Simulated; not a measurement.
# How long does CCSD(T) take for C2H6BrClSi?

C2H6BrClSi (SMILES C[SiH](Br)CCl) has 11 atoms, and is taken here as neutral and with spin multiplicity 1. A run at the CCSD(T)/def2-SVP level (126 basis functions) finished in 14 s, on 2 threads of an Intel Xeon Platinum 8488C (Sapphire Rapids). Every run below took under a minute.

Neighbour distances include: Si–Br 2.24 Å, C–Cl 1.79 Å, Si–C 1.86 to 1.89 Å, Si–H 1.49 Å. Single points, computed with an electronic-structure code. Each one ran with 2 threads of an Intel Xeon Platinum 8488C (Sapphire Rapids).

| Method | Basis | Energy (hartree) | Correlation energy (hartree) | Wall time | Notes |
| --- | --- | --- | --- | --- | --- |
| MP2 | def2-TZVPP (278 functions) | −3401.14134 | −0.93788 | 8.1 s | 21 frozen orbitals |
| CCSD(T) | def2-SVP (126 functions) | −3400.35668 | −0.82115 | 14 s | 21 frozen orbitals |

No ratio is drawn from the two times, since the runs differ in settings.

Another geometry was used too. Neighbour distances include: Si–Br 2.22 Å, C–Cl 1.79 Å, Si–C 1.89 to 1.91 Å, Si–H 1.46 Å. Single point, run with an electronic-structure code. Settings: def2-SVP (126 functions); no search from other starts. r²SCAN-D4 took 1.7 s on 2 threads of an Intel Xeon Platinum 8488C (Sapphire Rapids). Result: energy −3403.01708 hartree, HOMO–LUMO gap 6.59 eV.

The CCSD(T)/def2-SVP run was launched with `dft run input.yaml --threads 2 --pin off --max-ram 5220MiB --events-out events.jsonl --progress --plain --runs-dir runs`.

Times are wall-clock times, each measured once on a host shared with other jobs, which makes it rough. The times of the program are those of a development build of December 2026. Unless noted, its times include a search for a lower state from other starts. The results hold for the settings shown, and need not be converged.
